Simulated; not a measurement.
# C4H8BCl at 2 levels of theory: results, times and hardware

C4H8BCl (SMILES ClB1CCCC1) has 14 atoms, and is taken here as neutral and with spin multiplicity 3, which need not be its ground state. A run at the PBE0/def2-SVPD level (191 basis functions) took 15 s, on 2 threads of an Intel Xeon at 2.7 GHz. Every run below took under a minute.

Neighbour distances: B–Cl 1.77 Å, C–C 1.54 to 1.55 Å, B–C 1.58 Å, C–H 1.11 to 1.12 Å. Single point, computed with an electronic-structure code. Settings: def2-SVPD (191 functions); unrestricted. PBE0 took 15 s on 2 threads of an Intel Xeon at 2.7 GHz. Result: energy −641.52969 hartree.

Another geometry was used too. Neighbour distances: B–Cl 1.70 Å, C–C 1.53 to 1.54 Å, B–C 1.58 to 1.59 Å, C–H 1.09 Å. Single point, run with an electronic-structure code. Settings: def2-SVP (128 functions); unrestricted; no search from other starts. r²SCAN-D4 took 6.3 s on 2 threads of an Intel Xeon at 2.7 GHz. Result: energy −641.75210 hartree.

The PBE0/def2-SVPD run was launched with `dft run input.yaml --threads 2 --pin off --max-ram 4350MiB --events-out events.jsonl --progress --plain --runs-dir runs`.

Each time is the wall time of a single run on a shared host, where other jobs can slow it. The times of the program are those of a development build of December 2026. Unless noted, its times include a search for a lower state from other starts. The results hold for the settings shown, and need not be converged.
